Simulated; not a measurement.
# The cost of calculations on AlAs

The system is a crystal of composition AlAs. A run at the HSE06 level (2 atoms, 6×6×6 k mesh) took 19 s, on 2 threads of an Arm Neoverse V2. Every run below took under a minute.

Cell: 2 atoms, space group Pm-3m, edges of 3.253 Å, angles of 90°, 17.22 Å³ per atom. Single points with forces and stress, run with an electronic-structure code. Settings: no spin polarisation.
- PBE (plane waves to 420 eV with PAW; 6×6×6 mesh): 0.40 s on 4 threads of an Arm Neoverse V2; no gap, pressure 1.9 GPa
- r²SCAN (plane waves to 500 eV with PAW; 8×8×8 mesh; also bands on a path): 2.2 s on 2 threads of an Arm Neoverse V2; no gap, pressure 0.0 GPa
- HSE06 (plane waves to 420 eV with PAW; 6×6×6 mesh): 19 s on 2 threads of an Arm Neoverse V2; no gap, pressure −0.2 GPa

No ratio to PBE is drawn for r²SCAN or HSE06, since the runs differ in hardware or settings.

Starting cell: 2 atoms, space group Pm-3m, edges of 3.286 Å, angles of 90°, 17.75 Å³ per atom. Relaxation of cell and atoms, computed with an electronic-structure code. Settings: plane waves to 500 eV with PAW; an 8×8×8 k mesh; no spin polarisation. r²SCAN took 6.8 s on 2 threads of an Arm Neoverse V2. Result: relaxed volume 17.22 Å³/atom, no gap.

The HSE06 run was launched with `dft run input.yaml --threads 2 --pin off --max-ram 2211MiB --backend cpu --events-out ev --progress --plain --runs-dir out`.

Times are wall-clock times, each measured once on a host shared with other jobs, which makes it rough. The program was a development build of December 2026, and later builds may differ in speed. Results belong to these settings; their convergence is not shown here.
